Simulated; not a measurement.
# How long does r²SCAN take for C3H5FN2Si?

C3H5FN2Si (SMILES Fc1cnc([SiH3])[nH]1) has 12 atoms, and is taken here as neutral and with spin multiplicity 1. A run at the r²SCAN-D4/def2-SVP level (127 basis functions) took 2.2 s, on 2 threads of an Intel Xeon Platinum 8259CL (Cascade Lake). Every run below took under ten seconds.

Neighbour distances include: Si–C 1.87 Å, C–F 1.33 Å, C–N 1.31 to 1.37 Å, C–C 1.36 Å. Single points, computed with an electronic-structure code. Hardware for each run: 2 threads of an Intel Xeon Platinum 8259CL (Cascade Lake).
- r²SCAN-D4 (def2-SVP, 127 functions; no search from other starts): 2.2 s; energy −615.61466 hartree, HOMO–LUMO gap 5.14 eV
- HF (STO-3G, 44 functions): 0.40 s; energy −606.23003 hartree

No ratio is drawn from the two times, since the runs differ in settings.

The r²SCAN-D4/def2-SVP run was launched with `dft run input.yaml --threads 2 --pin off --max-ram 5220MiB --events-out events.jsonl --progress --plain --runs-dir runs`.

Times are wall-clock times, each measured once on a host shared with other jobs, which makes it rough. The program was a development build of December 2026, and later builds may differ in speed. Unless noted, its times include a search for a lower state from other starts. The results hold for the settings shown, and need not be converged.
